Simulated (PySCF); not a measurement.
# N2H7Br: results and run times by method

N2H7Br has 10 atoms, and is taken here as neutral and with spin multiplicity 1. An NMR calculation at the PBE0/pcSseg-2 level (233 basis functions) finished in 25 s in PySCF, on 1 thread of an Arm Neoverse V2.

Neighbour distances: N–H 1.02 to 1.11 Å. No bond of normal length joins Br, NH4 and NH3, which come within 1.73 Å. TDDFT calculation with polarisability, computed with PySCF 2.14.0 (with in-house routines). Settings: def2-SVPD (137 functions); density fitting. CAM-B3LYP (6 singlets and 2 triplets) took 13 s on 1 thread of an Arm Neoverse V2. Result: lowest singlet excitation 5.48 eV, HOMO–LUMO gap 7.91 eV.

The geometry is the same as above. NMR calculation with field gradients, run with PySCF 2.14.0 (with in-house routines). Settings: pcSseg-2 (233 functions); density fitting. PBE0 took 25 s on 1 thread of an Arm Neoverse V2. Result: mean H shielding 25.35 ppm, HOMO–LUMO gap 5.72 eV.

Each time is the wall time of a single run on a shared host, where other jobs can slow it. The results hold for the settings shown, and need not be converged.
